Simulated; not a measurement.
# How long does CCSD(T) take for CH4BMgN?

CH4BMgN has 8 atoms, and is taken here as neutral and with spin multiplicity 1. A run at the CCSD(T)/def2-TZVPP level (181 basis functions) took 40 s, on 2 threads of an Intel Xeon Platinum 8375C (Ice Lake).

Neighbour distances include: Mg–B 2.27 Å, C–N 1.25 Å, B–N 1.34 Å, Mg–H 1.71 Å. Single points, computed with an electronic-structure code. Settings: def2-TZVPP (181 functions). Each one ran with 2 threads of an Intel Xeon Platinum 8375C (Ice Lake).

| Method | Energy (hartree) | Correlation energy (hartree) | HOMO–LUMO gap (eV) | Wall time | Notes |
| --- | --- | --- | --- | --- | --- |
| PBE-D4 | −319.91729 | – | – | 1.6 s |  |
| r²SCAN-D4 | −320.09602 | – | – | 2.9 s |  |
| B3LYP-D4 | −320.23905 | – | – | 2.3 s |  |
| PBE0-D4 | −319.94151 | – | 5.06 | 2.4 s |  |
| ωB97M-V | −320.12497 | – | – | 6.5 s |  |
| CCSD(T) | −319.66723 | −0.73109 | – | 40 s | 4 frozen orbitals |

At the same numerical settings on the same kind of machine, r²SCAN-D4 took about 1.7 times as long as PBE-D4, ωB97M-V about 3.9 times and CCSD(T) about 24 times.

The CCSD(T) run was launched with `dft run in.yaml --threads 2 --pin off --events-out ev --progress --plain --max-ram 4352MiB`.

Times are wall-clock times, each measured once on a shared host, where other jobs can slow it. The program was a development build of December 2026, and later builds may differ in speed. Unless noted, its times include a search for a lower state from other starts. Results belong to these settings; their convergence is not shown here.
